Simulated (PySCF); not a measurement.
# Timings for C6H13BGeO2: CAM-B3LYP and PBE0

C6H13BGeO2 (SMILES COB(OC)C1=C[CH2][GeH2][CH2]1) has 23 atoms, and is taken here as neutral and with spin multiplicity 1. An NMR calculation at the PBE0/pcSseg-1 level (259 basis functions) needed 74 s in PySCF, on 1 thread of an Arm Neoverse V1. Every run below took under five minutes.

Neighbour distances include: Ge–C 1.97 Å, C–O 1.40 Å, B–O 1.36 Å, C–C 1.35 to 1.52 Å. NMR calculations, computed with PySCF 2.14.0 (with in-house routines). Settings: pcSseg-1 (259 functions); density fitting. Hardware for each run: 1 thread of an Arm Neoverse V1.
- CAM-B3LYP: 99 s; mean C shielding 107.6 ppm, mean H shielding 27.94 ppm, HOMO–LUMO gap 9.28 eV
- PBE0 (continuum solvent, methanol): 74 s; mean C shielding 110.2 ppm, mean H shielding 27.75 ppm, HOMO–LUMO gap 6.83 eV

No cost ratio is given, since the runs differ in settings.

Each time is the wall time of a single run on a shared host, where other jobs can slow it. Results belong to these settings; their convergence is not shown here.
